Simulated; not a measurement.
How long does r²SCAN take for GaSnH5O2?

GaSnH5O2 has 9 atoms, and is taken here as neutral and with spin multiplicity 1. A run at the r²SCAN-D4/def2-SVP level (111 basis functions) finished in 2.5 s, on 2 threads of an Arm Neoverse V1.

Neighbour distances include: Sn–O 2.32 Å, Ga–O 1.93 Å, Sn–H 1.86 Å, Ga–H 1.53 to 1.54 Å. Single points, computed with an electronic-structure code. Each run used 2 threads of an Arm Neoverse V1.

Method     Basis                     Energy (hartree)  Wall time  Notes
r²SCAN-D4  def2-SVP (111 functions)  −2292.30452       2.5 s      no search from other starts; core potential
HF         STO-3G (60 functions)     −8014.81642       0.70 s

No cost ratio is given, since the runs differ in settings.

The r²SCAN-D4/def2-SVP run was launched with:
    dft run input.yaml --threads 2 --pin off --max-ram 4350MiB --events-out events.jsonl --progress --plain --runs-dir runs

Times are wall-clock times, each measured once on a host shared with other jobs, which makes it rough. The program was a development build of December 2026, and later builds may differ in speed. Unless noted, its times include a search for a lower state from other starts. Results belong to these settings; their convergence is not shown here.
